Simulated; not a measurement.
# C4H9B2N: results and run times by method

C4H9B2N (SMILES BN1BCCC1=C) has 16 atoms, and is taken here as neutral and with spin multiplicity 1. A run at the CCSD(T)/def2-SVP level (143 basis functions) finished in 25 s, on 4 threads of an Arm Neoverse V1. Every run below took under a minute.

Neighbour distances include: C–N 1.44 Å, C–C 1.34 to 1.54 Å, B–N 1.43 to 1.44 Å, B–C 1.57 Å. Single points, computed with an electronic-structure code. Each run used 4 threads of an Arm Neoverse V1.

| Method | Basis | Energy (hartree) | Correlation energy (hartree) | Wall time | Notes |
| --- | --- | --- | --- | --- | --- |
| MP2 | def2-TZVPP (343 functions) | −261.72495 | −1.05690 | 8.1 s | 7 frozen orbitals |
| CCSD(T) | def2-SVP (143 functions) | −261.35661 | −0.97080 | 25 s | 7 frozen orbitals |

No cost ratio is given, since the runs differ in settings.

Another geometry was used too. Neighbour distances include: C–N 1.42 Å, C–C 1.33 to 1.54 Å, B–N 1.41 to 1.42 Å, B–C 1.58 Å. Single point, computed with an electronic-structure code. Settings: def2-SVP (143 functions); no search from other starts. r²SCAN-D4 took 2.0 s on 4 threads of an Arm Neoverse V1. Result: energy −261.96816 hartree.

The CCSD(T)/def2-SVP run was launched with `dft run input.yaml --threads 4 --pin off --max-ram 7830MiB --events-out events.jsonl --progress --plain --runs-dir runs`.

Each time is the wall time of a single run on a host shared with other jobs, which makes it rough. The program was a development build of December 2026, and later builds may differ in speed. Unless noted, its times include a search for a lower state from other starts. Results belong to these settings; their convergence is not shown here.
